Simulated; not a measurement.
# The cost of calculations on Si47C47As

The system is a supercell of composition Si47C47As. A run at the HSE06 level (95 atoms, 1×1×1 shifted k mesh) finished in 8.4 min, on 8 threads of an Arm Neoverse V1, building on an earlier run.

Cell: 95 atoms, edges of 10.718, 10.718 and 10.129 Å, angles of 90°, 90° and 120°, 10.61 Å³ per atom. Single points with forces, computed with an electronic-structure code. Settings: a 1×1×1 shifted k mesh; spin-polarised; total moment held. Each run used 8 threads of an Arm Neoverse V1.
- PBE (plane waves to 420 eV with PAW (an earlier set); started from an earlier run): 14 s; gap 0.55 eV, largest force 0.008 eV/Å, net moment 1.00 μB
- r²SCAN (plane waves to 500 eV with PAW (an earlier set)): 54 s; gap 1.00 eV, largest force 0.364 eV/Å, net moment 1.00 μB
- HSE06 (plane waves to 420 eV with PAW (an earlier set); started from an earlier run; also populations, field gradients and analysis of states): 8.4 min; largest force 0.548 eV/Å

No ratio to PBE is drawn for r²SCAN or HSE06, since the runs differ in settings. At one k point in this cell, the results of HSE06 may be off.

The HSE06 run was launched with `dft run input.yaml --threads 8 --pin off --max-ram 19783MiB --backend cpu --events-out ev --progress --plain --runs-dir out`.

Times are wall-clock times, each measured once on a shared host, where other jobs can slow it. The times of the program are those of a development build of December 2026. With spin, its times can include a search for a lower state. Gaps lie between the cell's highest filled and lowest empty level on the k mesh. Results belong to these settings; their convergence is not shown here.
